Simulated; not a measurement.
# What PBEsol and HSE06 cost for InSi30C32

The system is a supercell of composition InSi30C32 with a charge of +1 per cell. A run at the HSE06 level (63 atoms, 1×1×1 shifted k mesh) took 19 s, on one NVIDIA H100 GPU and 4 threads of an AMD EPYC 7R13 (Zen 3). Every run below took under a minute.

Cell: 63 atoms, edges of 8.714 Å, angles of 90°, 10.50 Å³ per atom. Single point with forces, populations, fields on a grid and analysis of states, run with an electronic-structure code. Settings: plane waves to 420 eV with PAW; a 1×1×1 shifted k mesh; no spin polarisation; symmetry off. HSE06 took 19 s on one NVIDIA H100 GPU and 4 threads of an AMD EPYC 7R13 (Zen 3). Result: largest force 0.470 eV/Å.

At one k point in this cell, the results of HSE06 may be off.

Starting cell: 63 atoms, edges of 8.714 Å, angles of 90°, 10.50 Å³ per atom. Its atoms' positions may differ from those above. Relaxation of the atoms, computed with an electronic-structure code. Further output: populations and fields on a grid. Settings: plane waves to 420 eV with PAW; a 1×1×1 shifted k mesh; no spin polarisation; symmetry off. PBEsol took 7.6 s on one NVIDIA H100 GPU and 4 threads of an AMD EPYC 7R13 (Zen 3). Result: gap 0.14 eV.

The HSE06 run was launched with `dft run in.yaml --threads 4 --pin off --max-ram 58900MiB --runs-dir r --events-out ev --progress --plain --backend cuda --devices 0, --max-vram 37GiB`.

Each time is the wall time of a single run on a host shared with other jobs, which makes it rough. Other jobs may have used the GPU too. The program was a development build of December 2026, and later builds may differ in speed. Gaps lie between the cell's highest filled and lowest empty level on the k mesh. The 1×1×1 mesh is coarse, and a denser one would cost more. Results belong to these settings; their convergence is not shown here.
